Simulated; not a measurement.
# Timings for C2H5ISi: BLYP, CCSD(T) and more

C2H5ISi (SMILES I[SiH]1CC1) has 9 atoms, and is taken here as neutral and with spin multiplicity 1. A run at the CCSD(T)/def2-TZVPP level (224 basis functions) finished in 2.3 min, on 4 threads of an Arm Neoverse V1.

Neighbour distances include: Si–I 2.42 Å, Si–C 1.84 Å, C–C 1.56 Å, Si–H 1.48 Å. Single points, run with an electronic-structure code. Settings: core potential. Hardware for each run: 4 threads of an Arm Neoverse V1.

| Method | Basis | Energy (hartree) | Correlation energy (hartree) | HOMO–LUMO gap (eV) | Dipole (D) | Wall time | Notes |
| --- | --- | --- | --- | --- | --- | --- | --- |
| BLYP-D4 | def2-TZVPP (224 functions) | −666.37226 | – | 4.28 | – | 2.1 s |  |
| revPBE-D4 | def2-TZVPP (224 functions) | −666.44293 | – | 4.36 | – | 2.0 s |  |
| B97M-V | def2-TZVPP (224 functions) | −666.37831 | – | 4.86 | – | 9.5 s |  |
| r²SCAN-D4 | def2-TZVPP (224 functions) | −666.50723 | – | 4.85 | 1.21 | 5.0 s | also forces |
| CAM-B3LYP-D4 | def2-TZVPP (224 functions) | −666.42828 | – | 8.58 | – | 3.1 s |  |
| HSE06-D4 | def2-TZVPP (224 functions) | −666.25232 | – | 5.52 | – | 3.3 s |  |
| PBE0-D4 | def2-TZVPP (224 functions) | −666.26581 | – | 6.29 | – | 3.1 s |  |
| B2PLYP | def2-TZVPP (224 functions) | −666.09741 | – | – | – | 5.5 s | 11 frozen orbitals |
| MP2 | def2-QZVPP (416 functions) | −665.45070 | −1.15941 | – | – | 18 s | 11 frozen orbitals |
| RPA@PBE | def2-TZVPP (224 functions) | −665.63522 | −1.40116 | – | – | 6.0 s | 11 frozen orbitals |
| CCSD(T) | def2-TZVPP (224 functions) | −665.26828 | −0.99073 | – | – | 2.3 min | 11 frozen orbitals |

With matching settings and hardware, B2PLYP/def2-TZVPP took about 2.7 times as long as BLYP-D4/def2-TZVPP, RPA@PBE/def2-TZVPP about 2.9 times and CCSD(T)/def2-TZVPP about 67 times. No ratio to BLYP-D4/def2-TZVPP is drawn for r²SCAN-D4/def2-TZVPP or MP2/def2-QZVPP, since the runs differ in settings.

The CCSD(T)/def2-TZVPP run was launched with `dft run in.yaml --threads 4 --pin off --events-out ev --progress --plain --max-ram 10444MiB`.

Each time is the wall time of a single run on a shared host, where other jobs can slow it. The times of the program are those of a development build of December 2026. Unless noted, its times include a search for a lower state from other starts. Results belong to these settings; their convergence is not shown here.
